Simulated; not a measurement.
# What PBE and r²SCAN cost for In31O47F

The system is a supercell of composition In31O47F. A run at the r²SCAN level (79 atoms, 1×1×1 k mesh) finished in 33 s, on 8 threads of an Arm Neoverse V2. Every run below took under a minute.

Cell: 79 atoms, edges of 10.289 Å, angles of 90°, 13.79 Å³ per atom. Single points with forces, run with an electronic-structure code. Settings: a 1×1×1 k mesh; no spin polarisation.
- PBE (plane waves to 420 eV with PAW (an earlier set); started from an earlier run): 1.6 s on one NVIDIA H100 GPU and 4 threads of an AMD EPYC 7R13 (Zen 3); no gap, largest force 0.010 eV/Å
- r²SCAN (plane waves to 500 eV with PAW (an earlier set)): 33 s on 8 threads of an Arm Neoverse V2; no gap, largest force 0.307 eV/Å
- r²SCAN (plane waves to 500 eV with PAW (an earlier set)): 2.8 s on one NVIDIA H100 GPU and 4 threads of an AMD EPYC 7R13 (Zen 3); no gap, largest force 0.307 eV/Å

No ratio to PBE is drawn for r²SCAN (CPU) or r²SCAN (GPU), since the runs differ in hardware or settings.

The r²SCAN (CPU) run was launched with `dft run input.yaml --threads 8 --pin off --max-ram 19783MiB --backend cpu --events-out ev --progress --plain --runs-dir out`.

Each time is the wall time of a single run on a shared host, where other jobs can slow it. Other jobs may have used the GPU too. The program was a development build of December 2026, and later builds may differ in speed. The 1×1×1 mesh is coarse, and a denser one would cost more. Results belong to these settings; their convergence is not shown here.
